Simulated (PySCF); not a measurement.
# C3H7Cl at 2 levels of theory: results, times and hardware

C3H7Cl has 11 atoms, and is taken here with a charge of −1 and with spin multiplicity 2. A run at the PBE0-D3(BJ)/ma-def2-TZVP level (188 basis functions) needed 10 s in PySCF, on 1 thread of an Arm Neoverse V2. Every run below took under a minute.

Neighbour distances: C–Cl 1.82 Å, C–C 1.51 to 1.52 Å, C–H 1.10 to 1.11 Å. Single points, computed with PySCF 2.14.0 (with in-house routines). Settings: ma-def2-TZVP (188 functions); unrestricted; density fitting. Hardware for each run: 1 thread of an Arm Neoverse V2.
- BP86-D3(BJ): 16 s; energy −578.82517 hartree
- PBE0-D3(BJ): 10 s; energy −578.47259 hartree

On like hardware and at like settings, PBE0-D3(BJ) took about 0.63 times as long as BP86-D3(BJ). A ratio under one can come from fewer iterations or a quieter host. The highest filled level lies above zero in at least one run, where the extra charge is then held only by the finite basis.

Each time is the wall time of a single run on a host shared with other jobs, which makes it rough. Results belong to these settings; their convergence is not shown here.
